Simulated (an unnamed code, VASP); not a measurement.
# The cost of calculations on SnSi62

The system is a supercell of composition SnSi62 with a charge of +1 per cell. A run at the HSE06 level (63 atoms, 1×1×1 shifted k mesh) finished in 2.5 min in the unnamed code, on one NVIDIA H100 GPU and 4 threads of an AMD EPYC 7R13 (Zen 3).

Cell: 63 atoms, edges of 10.866 Å, angles of 90°, 20.36 Å³ per atom. Single point with forces, populations and analysis of states, run with the unnamed code. Settings: plane waves to 420 eV with PAW; a 1×1×1 shifted k mesh; spin-polarised; symmetry off. HSE06 took 2.5 min on one NVIDIA H100 GPU and 4 threads of an AMD EPYC 7R13 (Zen 3). Result: largest force 0.511 eV/Å.

At one k point in this cell, the results of HSE06 may be off. The forces show that the atoms are well away from equilibrium.

Another structure of this composition, at the start: 63 atoms, edges of 10.860 Å, angles of 90°, 20.33 Å³ per atom. Relaxation of the atoms, run with VASP 6.6.1. Further output: populations. Settings: plane waves to 520 eV with PAW (Si, Sn_d); a 1×1×1 k mesh; spin-polarised; PBE. Result: no gap, net moment 0.97 μB.

The HSE06 run was launched with `dft run in.yaml --threads 4 --pin off --max-ram 42750MiB --runs-dir r --events-out ev --progress --plain --backend cuda --devices 0, --max-vram 37GiB`.

Each time is the wall time of a single run on a shared host, where other jobs can slow it. Other jobs may have used the GPU too. The unnamed code was a development build of December 2026, and later builds may differ in speed. With spin, its times can include a search for a lower state. The 1×1×1 mesh is coarse, and a denser one would cost more. Some runs may not have reached the lowest state. The results hold for the settings shown, and need not be converged.
